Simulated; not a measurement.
# What r²SCAN and HSE06 cost for PNBrF

The system is a periodic cell of composition PNBrF. A run at the HSE06 level (24 atoms, 2×2×2 k mesh) needed 3.3 min, on 6 threads of an AMD EPYC 9R45 (Zen 5). Every run below took under five minutes.

Cell: 24 atoms, space group Cmc2_1, edges of 8.100, 8.100 and 8.096 Å, angles of 90°, 90° and 79.2°, 21.74 Å³ per atom. Single points with forces, stress, DOS, Bader charges, populations and fields on a grid, computed with an electronic-structure code. Settings: no spin polarisation. Hardware for each run: 6 threads of an AMD EPYC 9R45 (Zen 5).
- r²SCAN (plane waves to 500 eV with PAW (an earlier set); 4×4×4 mesh; also bands on a path): 88 s; gap 5.02 eV, pressure 0.0 GPa, largest force 0.006 eV/Å
- HSE06 (plane waves to 420 eV with PAW (an earlier set); 2×2×2 mesh; also bands on a path): 3.3 min; gap 5.93 eV, pressure −0.3 GPa, largest force 0.224 eV/Å
- PBE0 (plane waves to 420 eV with PAW (an earlier set); 2×2×2 mesh): 85 s; gap 6.69 eV, pressure −0.3 GPa, largest force 0.238 eV/Å

No ratio to r²SCAN is drawn for HSE06 or PBE0, since the runs differ in settings.

Starting cell: 24 atoms, space group Cmc2_1, edges of 8.055, 8.055 and 7.987 Å, angles of 90°, 90° and 78.1°, 21.12 Å³ per atom. Relaxation of cell and atoms, computed with an electronic-structure code. Settings: plane waves to 500 eV with PAW (an earlier set); a 4×4×4 k mesh; no spin polarisation. r²SCAN took 2.9 min on 6 threads of an AMD EPYC 9R45 (Zen 5). Result: relaxed volume 21.74 Å³/atom, gap 5.02 eV.

The HSE06 run was launched with `dft run input.yaml --threads 6 --pin off --max-ram 14336MiB --backend cpu --events-out ev --progress --plain --runs-dir out`.

Times are wall-clock times, each measured once on a host shared with other jobs, which makes it rough. The program was a development build of December 2026, and later builds may differ in speed. Gaps are read on the k mesh, which can miss the band edges. The results hold for the settings shown, and need not be converged.
